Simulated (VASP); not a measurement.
# The cost of calculations on PoTe

The system is a crystal of composition PoTe. A run at the r²SCAN level (2 atoms, 8×8×8 k mesh) took 2.6 min in VASP, with 1 MPI rank on an AMD EPYC 7R13 (Zen 3). Every run below took under five minutes.

Cell: 2 atoms, space group Pm-3m, edges of 4.018 Å, angles of 90°, 32.44 Å³ per atom. Single points with populations, computed with VASP 6.6.1. Settings: plane waves to 500 eV with PAW (Po_d, Te); an 8×8×8 k mesh; noncollinear spin.

| Method | Pressure (GPa) | Wall time | Hardware |
| --- | --- | --- | --- |
| PBE+SOC | −0.3 | 2.1 min | 1 MPI rank, AMD EPYC 7R43 (Zen 3) |
| revPBE+SOC | 0.6 | 1.7 min | 1 MPI rank, AMD EPYC 7R13 (Zen 3) |

No cost ratio is given, since the runs differ in hardware. A busy host probably lengthened the runs of PBE+SOC and revPBE+SOC.

Another cell: 2 atoms, space group Pm-3m, edges of 3.936 Å, angles of 90°, 30.48 Å³ per atom. Single point with fields on a grid, run with VASP 6.6.1. Settings: plane waves to 590 eV with PAW (Po_d, Te); an 8×8×8 k mesh; no spin polarisation. r²SCAN took 2.6 min with 1 MPI rank on an AMD EPYC 7R13 (Zen 3). Result: no gap, pressure −0.1 GPa.

The time of r²SCAN includes a first step with PBE, which took 35 s.

Each step of the r²SCAN run was launched with `mpirun -np 1 vasp_std > vasp.out`.

Times are wall-clock times, each measured once on a shared host, where other jobs can slow it. The results hold for the settings shown, and need not be converged.
